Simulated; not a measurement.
# The cost of calculations on Si30C32Bi

The system is a supercell of composition Si30C32Bi with a charge of −2 per cell. A run at the HSE06 level (63 atoms, 1×1×1 shifted k mesh) needed 32 s, on one NVIDIA GB300 GPU and 8 threads of an Arm Neoverse V2. Every run below took under a minute.

Cell: 63 atoms, edges of 8.714 Å, angles of 90°, 10.50 Å³ per atom. Single point with forces, populations and analysis of states, run with an electronic-structure code. Settings: plane waves to 420 eV with PAW; a 1×1×1 shifted k mesh; spin-polarised; symmetry off. HSE06 took 32 s on one NVIDIA GB300 GPU and 8 threads of an Arm Neoverse V2. Result: largest force 0.367 eV/Å.

At one k point in this cell, the results of HSE06 may be off.

Starting cell: 63 atoms, edges of 8.714 Å, angles of 90°, 10.50 Å³ per atom. Its atoms' positions may differ from those above. Relaxation of the atoms, computed with an electronic-structure code. Further output: populations. Settings: plane waves to 420 eV with PAW; a 1×1×1 shifted k mesh; spin-polarised; symmetry off. PBEsol took 8.9 s on one NVIDIA GB300 GPU and 8 threads of an Arm Neoverse V2. Result: gap 0.11 eV, net moment 1.00 μB.

The HSE06 run was launched with `dft run in.yaml --threads 8 --pin off --max-ram 118750MiB --runs-dir r --events-out ev --progress --plain --backend cuda --devices 0,`.

Each time is the wall time of a single run on a shared host, where other jobs can slow it. Other jobs may have used the GPU too. The program was a development build of December 2026, and later builds may differ in speed. With spin, its times can include a search for a lower state. Gaps lie between the cell's highest filled and lowest empty level on the k mesh. The 1×1×1 mesh is coarse, and a denser one would cost more. The results hold for the settings shown, and need not be converged.
